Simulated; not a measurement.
# BGePH4F: results and run times by method

BGePH4F (SMILES B[PH2][Ge][F]) has 8 atoms, and is taken here as neutral and with spin multiplicity 2. A run at the r²SCAN-D4/def2-SVP level (98 basis functions) took 3.3 s, on 2 threads of an Intel Xeon Platinum 8259CL (Cascade Lake).

Neighbour distances include: Ge–P 2.39 Å, Ge–F 1.83 Å, B–P 1.85 Å, P–H 1.41 Å. Single points, run with an electronic-structure code. Settings: unrestricted. Each one ran with 2 threads of an Intel Xeon Platinum 8259CL (Cascade Lake).
- r²SCAN-D4 (def2-SVP, 98 functions; no search from other starts): 3.3 s; energy −2544.85937 hartree
- HF (STO-3G, 41 functions): 1.0 s; energy −2513.28999 hartree

No cost ratio is given, since the runs differ in settings.

The r²SCAN-D4/def2-SVP run was launched with `dft run input.yaml --threads 2 --pin off --max-ram 4350MiB --events-out events.jsonl --progress --plain --runs-dir runs`.

Each time is the wall time of a single run on a shared host, where other jobs can slow it. The program was a development build of December 2026, and later builds may differ in speed. Unless noted, its times include a search for a lower state from other starts. Results belong to these settings; their convergence is not shown here.
